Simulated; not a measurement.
# Timings for C7H7BF6O2: PBE, PBE0 and more

C7H7BF6O2 has 23 atoms, and is taken here as neutral and with spin multiplicity 3, which need not be its ground state. A run at the PBE0-D4/def2-TZVP level (538 basis functions) finished in 4.5 s, on one NVIDIA H100 GPU and 2 threads of an AMD EPYC 7R13 (Zen 3). Every run below took under ten seconds.

Neighbour distances include: C–F 1.32 to 1.34 Å, C–O 1.26 to 1.27 Å, B–O 1.58 to 1.59 Å, C–C 1.39 to 1.53 Å. Single points, run with an electronic-structure code. Settings: def2-TZVP (538 functions); unrestricted; no search from other starts; density fitting. Each run used one NVIDIA H100 GPU and 2 threads of an AMD EPYC 7R13 (Zen 3).
- PBE-D4 (started from an earlier run): 6.0 s; energy −1044.67258 hartree
- r²SCAN-D4 (started from an earlier run): 6.5 s; energy −1045.27833 hartree
- PBE0-D4: 4.5 s; energy −1044.68282 hartree

No ratio to PBE-D4 is drawn for r²SCAN-D4 or PBE0-D4, because of different settings or a start from an earlier run.

The PBE0-D4 run was launched with `dft run in.yaml --threads 2 --pin off --events-out ev --progress --plain --max-ram 22528MiB --backend cuda --devices 0, --max-vram 18GiB`.

Each time is the wall time of a single run on a host shared with other jobs, which makes it rough. Other jobs may have used the GPU too. The program was a development build of December 2026, and later builds may differ in speed. Results belong to these settings; their convergence is not shown here.
